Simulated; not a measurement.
# Timings for Yb3S: PBE and r²SCAN

The system is a crystal of composition Yb3S. A run at the r²SCAN level (4 atoms, 12×12×4 k mesh) took 63 s, on 1 thread of an Intel Xeon Platinum 8375C (Ice Lake). Every run below took under five minutes.

Cell: 4 atoms, space group P-6m2, edges of 3.792, 3.792 and 9.753 Å, angles of 90°, 90° and 120°, 30.36 Å³ per atom. Single points with forces and stress, computed with an electronic-structure code. Settings: a 12×12×4 k mesh; no spin polarisation. Hardware for each run: 1 thread of an Intel Xeon Platinum 8375C (Ice Lake).
- PBE (plane waves to 420 eV with PAW; also bands on a path, DOS, Bader charges, populations and fields on a grid): 98 s; no gap, pressure 0.0 GPa, largest force 0.003 eV/Å
- r²SCAN (plane waves to 500 eV with PAW): 63 s; no gap, pressure −0.5 GPa, largest force 0.112 eV/Å

No cost ratio is given, since the runs differ in settings.

The r²SCAN run was launched with `dft run input.yaml --threads 1 --pin off --max-ram 2560MiB --backend cpu --events-out ev --progress --plain --runs-dir out`.

Each time is the wall time of a single run on a shared host, where other jobs can slow it. The times of the program are those of a development build of December 2026. Results belong to these settings; their convergence is not shown here.
